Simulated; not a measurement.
# What PBE and HSE06 cost for GaP

The system is a periodic cell of composition GaP. A run at the HSE06 level (64 atoms, 1×1×1 shifted k mesh) needed 12 min, on 7 threads of an Arm Neoverse V2.

Cell: 64 atoms, space group P1, edges of 10.877 Å, angles of 90°, 20.11 Å³ per atom. Single points with forces, populations and analysis of states, computed with an electronic-structure code. Settings: plane waves to 420 eV with PAW; a 1×1×1 shifted k mesh; no spin polarisation; symmetry off. Hardware for each run: 7 threads of an Arm Neoverse V2.

| Method | Gap (eV) | Largest force (eV/Å) | Wall time |
| --- | --- | --- | --- |
| PBE | 1.43 | 10.421 | 1.8 min |
| HSE06 | 2.15 | 10.814 | 12 min |

No cost ratio is given, because of possibly different loads on the hosts. The gap is 0.72 eV wider with HSE06 than with PBE. The forces show that the atoms are well away from equilibrium.

The HSE06 run was launched with `dft run in.yaml --threads 7 --pin off --max-ram 13300MiB --runs-dir r --events-out ev --progress --plain`.

Times are wall-clock times, each measured once on a shared host, where other jobs can slow it. The program was a development build of December 2026, and later builds may differ in speed. Gaps are read on the k mesh, which can miss the band edges. The results hold for the settings shown, and need not be converged.
